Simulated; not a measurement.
# How long does CCSD(T) take for CH5ClInN?

CH5ClInN has 9 atoms, and is taken here as neutral and with spin multiplicity 1. A run at the CCSD(T)/def2-TZVPP level (224 basis functions) needed 2.0 min, on 4 threads of an Arm Neoverse V2. Every run below took under five minutes.

Neighbour distances include: In–Cl 2.32 Å, In–N 2.27 Å, In–C 2.12 Å, N–H 1.01 to 1.27 Å. The geometry comes from a search for a transition state. Single points, computed with an electronic-structure code. Settings: core potential. Each run used 4 threads of an Arm Neoverse V2.

| Method | Basis | Energy (hartree) | Correlation energy (hartree) | HOMO–LUMO gap (eV) | Wall time | Notes |
| --- | --- | --- | --- | --- | --- | --- |
| LDA | def2-TZVPP (224 functions) | −743.59428 | – | – | 1.1 s |  |
| PBE-D4 | def2-TZVPP (224 functions) | −745.93266 | – | – | 1.6 s |  |
| B97M-V | def2-TZVPP (224 functions) | −746.10326 | – | – | 8.0 s |  |
| r²SCAN-D4 | def2-TZVPP (224 functions) | −746.21970 | – | – | 3.6 s |  |
| B3LYP-D4 | def2-TZVPP (224 functions) | −746.32807 | – | – | 2.3 s |  |
| PBE0-D4 | def2-TZVPP (224 functions) | −745.96972 | – | 4.42 | 2.6 s |  |
| ωB97M-V | def2-TZVPP (224 functions) | −746.10043 | – | – | 8.0 s |  |
| PBE-QIDH | def2-TZVPP (224 functions) | −745.66030 | – | – | 4.9 s | 11 frozen orbitals |
| MP2 | def2-QZVPP (416 functions) | −745.09115 | −1.13386 | – | 15 s | 11 frozen orbitals |
| RPA@PBE | def2-TZVPP (224 functions) | −745.27349 | −1.39200 | – | 6.0 s | 11 frozen orbitals |
| CCSD(T) | def2-TZVPP (224 functions) | −744.89708 | −0.95844 | – | 2.0 min | 11 frozen orbitals |

With matching settings and hardware, PBE-QIDH/def2-TZVPP took about 3.0 times as long as PBE-D4/def2-TZVPP, RPA@PBE/def2-TZVPP about 3.6 times and CCSD(T)/def2-TZVPP about 71 times. No ratio to PBE-D4/def2-TZVPP is drawn for MP2/def2-QZVPP, since the runs differ in settings.

The CCSD(T)/def2-TZVPP run was launched with `dft run in.yaml --threads 4 --pin off --events-out ev --progress --plain --max-ram 9574MiB`.

Times are wall-clock times, each measured once on a host shared with other jobs, which makes it rough. The program was a development build of December 2026, and later builds may differ in speed. Unless noted, its times include a search for a lower state from other starts. Results belong to these settings; their convergence is not shown here.
